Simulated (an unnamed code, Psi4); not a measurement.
# How long does CCSD(T) take for GaH3S?

GaH3S has 5 atoms, and is taken here as neutral and with spin multiplicity 1. A run at the CCSD(T)/def2-TZVPP level (132 basis functions) took 8.5 s in the unnamed code, on 2 threads of an Intel Xeon Platinum 8259CL (Cascade Lake).

Neighbour distances: Ga–S 2.20 Å, Ga–H 1.56 Å, S–H 1.34 Å. Single points, run with the unnamed code. Each one ran with 2 threads of an Intel Xeon Platinum 8259CL (Cascade Lake).

| Method | Basis | Energy (hartree) | Correlation energy (hartree) | HOMO–LUMO gap (eV) | Wall time | Notes |
| --- | --- | --- | --- | --- | --- | --- |
| LDA | def2-TZVPP (132 functions) | −2320.45256 | – | – | 0.90 s |  |
| PBE-D4 | def2-TZVPP (132 functions) | −2324.41538 | – | – | 1.1 s |  |
| B97M-V | def2-TZVPP (132 functions) | −2324.41660 | – | – | 3.9 s |  |
| r²SCAN-D4 | def2-TZVPP (132 functions) | −2324.84444 | – | – | 2.5 s |  |
| B3LYP-D4 | def2-TZVPP (132 functions) | −2324.96117 | – | – | 1.6 s |  |
| PBE0-D4 | def2-TZVPP (132 functions) | −2324.49007 | – | 6.22 | 1.7 s |  |
| ωB97M-V | def2-TZVPP (132 functions) | −2324.74584 | – | – | 5.0 s |  |
| PBE-QIDH | def2-TZVPP (132 functions) | −2324.06508 | – | – | 2.6 s | 14 frozen orbitals |
| MP2 | def2-QZVPP (249 functions) | −2323.29271 | −0.67629 | – | 9.0 s | 14 frozen orbitals |
| RPA@PBE | def2-TZVPP (132 functions) | −2323.21328 | −0.69355 | – | 2.0 s | 14 frozen orbitals |
| CCSD(T) | def2-TZVPP (132 functions) | −2323.01940 | −0.45494 | – | 8.5 s | 14 frozen orbitals |

At the same numerical settings on the same kind of machine, PBE-QIDH/def2-TZVPP took about 2.4 times as long as PBE-D4/def2-TZVPP, RPA@PBE/def2-TZVPP about 1.8 times and CCSD(T)/def2-TZVPP about 7.7 times. No ratio to PBE-D4/def2-TZVPP is drawn for MP2/def2-QZVPP, since the runs differ in settings.

Neighbour distances: Ga–S 2.20 Å, Ga–H 1.56 Å, S–H 1.34 Å. Single points, run with Psi4 1.11.

| Method | Basis | Energy (hartree) | Correlation energy (hartree) | HOMO–LUMO gap (eV) | Dipole (D) | Notes |
| --- | --- | --- | --- | --- | --- | --- |
| BLYP | cc-pVTZ (119 functions) | −2324.98226 | – | 4.21 | 0.97 |  |
| B3LYP | cc-pVTZ (119 functions) | −2324.99611 | – | 5.72 | 1.10 | also forces |
| B2PLYP | cc-pVTZ (119 functions) | −2324.40781 | – | – | – | 14 frozen orbitals; density fitting for correlation |
| MP2 | def2-TZVP (103 functions) | −2322.96303 | −0.39945 | – | – | 14 frozen orbitals |
| MP3 | cc-pVTZ (119 functions) | −2322.97671 | −0.36885 | – | – | 14 frozen orbitals |
| CCSD(T) | 3-21G (41 functions) | −2311.26668 | −0.12082 | – | – | 14 frozen orbitals |

No ratio to BLYP/cc-pVTZ is drawn for the higher levels, since the runs differ in hardware or settings.

The CCSD(T)/def2-TZVPP run was launched with `dft run in.yaml --threads 2 --pin off --events-out ev --progress --plain --max-ram 4352MiB`.

Each time is the wall time of a single run on a shared host, where other jobs can slow it. The unnamed code was a development build of December 2026, and later builds may differ in speed. Unless noted, its times include a search for a lower state from other starts. The results hold for the settings shown, and need not be converged.
